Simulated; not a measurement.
# What PBE and CCSD(T) cost for C3H4ClCuN2

C3H4ClCuN2 has 11 atoms, and is taken here with a charge of +1 and with spin multiplicity 2. A run at the CCSD(T)/def2-SVP level (139 basis functions) needed 71 s, on 4 threads of an Intel Xeon at 2.6 GHz, building on an earlier run. Every run below took under five minutes.

Neighbour distances include: Cu–Cl 2.12 Å, Cu–C 1.89 Å, C–N 1.36 to 1.38 Å, C–C 1.36 Å. Single points, run with an electronic-structure code. Settings: unrestricted; no search from other starts. Hardware for each run: 4 threads of an Intel Xeon at 2.6 GHz.
- PBE-D4 (def2-TZVP, 261 functions; started from an earlier run): 8.0 s; energy −2326.15297 hartree
- PBE0-D4 (def2-TZVP, 261 functions): 34 s; energy −2326.17860 hartree
- B2PLYP (def2-TZVP, 261 functions; 19 frozen orbitals; started from an earlier run): 25 s; energy −2326.18809 hartree
- CCSD(T) (def2-SVP, 139 functions; 19 frozen orbitals; started from an earlier run): 71 s; energy −2323.70283 hartree, correlation energy −1.14486 hartree

No ratio to PBE-D4/def2-TZVP is drawn for PBE0-D4/def2-TZVP, B2PLYP/def2-TZVP or CCSD(T)/def2-SVP, because of different settings or a start from an earlier run.

The CCSD(T)/def2-SVP run was launched with `dft run in.yaml --threads 4 --pin off --events-out ev --progress --plain --max-ram 4787MiB`.

Each time is the wall time of a single run on a host shared with other jobs, which makes it rough. The times of the program are those of a development build of December 2026. Results belong to these settings; their convergence is not shown here.
